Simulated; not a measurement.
# CH11PSi4 at 2 levels of theory: results, times and hardware

CH11PSi4 (SMILES [SiH3]C1([SiH3])[SiH2]P[SiH2]1) has 17 atoms, and is taken here as neutral and with spin multiplicity 1. A run at the r²SCAN-D4/def2-SVP level (159 basis functions) needed 2.8 s, on 4 threads of an Arm Neoverse V1. Every run below took under ten seconds.

Neighbour distances: Si–P 2.26 Å, Si–C 1.90 to 1.93 Å, P–H 1.38 Å, Si–H 1.46 to 1.47 Å. Single points, run with an electronic-structure code. Each run used 4 threads of an Arm Neoverse V1.
- r²SCAN-D4 (def2-SVP, 159 functions; no search from other starts): 2.8 s; energy −1543.40489 hartree
- HF (STO-3G, 61 functions): 0.30 s; energy −1523.18886 hartree

No cost ratio is given, since the runs differ in settings.

The r²SCAN-D4/def2-SVP run was launched with `dft run input.yaml --threads 4 --pin off --max-ram 7830MiB --events-out events.jsonl --progress --plain --runs-dir runs`.

Each time is the wall time of a single run on a host shared with other jobs, which makes it rough. The program was a development build of December 2026, and later builds may differ in speed. Unless noted, its times include a search for a lower state from other starts. The results hold for the settings shown, and need not be converged.
